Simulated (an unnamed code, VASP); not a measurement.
# What PBE and HSE06 cost for Sr

The system is a crystal of composition Sr. A run at the HSE06 level (1 atom, 4×4×4 k mesh) needed 8.6 s in the unnamed code, on one NVIDIA H100 GPU and 2 threads of an AMD EPYC 7R13 (Zen 3).

Cell: 1 atom, space group Fm-3m, edges of 4.303 Å, angles of 60°, 56.32 Å³ per atom. Single points with forces and stress, computed with the unnamed code. Settings: no spin polarisation.

| Method | Basis | k mesh | Gap (eV) | Pressure (GPa) | Wall time | Hardware |
| --- | --- | --- | --- | --- | --- | --- |
| PBE | PAW, 420 eV | 6×6×6 | 0.04 | −0.3 | 0.69 s | 1 thread, Arm Neoverse V1 |
| r²SCAN | PAW, 500 eV | 6×6×6 | none | 0.1 | 2.2 s | 1 thread, Intel Xeon at 2.3 GHz |
| HSE06 | PAW, 420 eV | 4×4×4 | none | 0.4 | 8.6 s | 1 × NVIDIA H100 + 2 threads, AMD EPYC 7R13 (Zen 3) |
| PBE0 | PAW, 420 eV | 4×4×4 | none | 0.4 | 16 s | 1 × NVIDIA H100 + 2 threads, AMD EPYC 7R13 (Zen 3) |

No ratio to PBE is drawn for r²SCAN, HSE06 or PBE0, since the runs differ in hardware and settings.

The starting cell is the same as above. Relaxations of cell and atoms, computed with VASP 6.6.1. Settings: plane waves to 600 eV with PAW (Sr_sv); a 12×12×12 k mesh; no spin polarisation. Each run used 1 MPI rank on an Intel Xeon 6975P-C (Granite Rapids).

| Method | Relaxed volume (Å³/atom) | Gap (eV) |
| --- | --- | --- |
| PBE-D3(BJ) | 51.84 | none |
| r²SCAN | 56.76 | none |

The cell relaxes to 56.76 Å³ per atom with r²SCAN, against 51.84 with PBE-D3(BJ).

The r²SCAN (VASP) run was launched with `mpirun -np 1 vasp_std > vasp.out`.

Each time is the wall time of a single run on a shared host, where other jobs can slow it. Other jobs may have used the GPU too. The times of the unnamed code are those of a development build of December 2026. Gaps are read on the k mesh, which can miss the band edges. The results hold for the settings shown, and need not be converged.
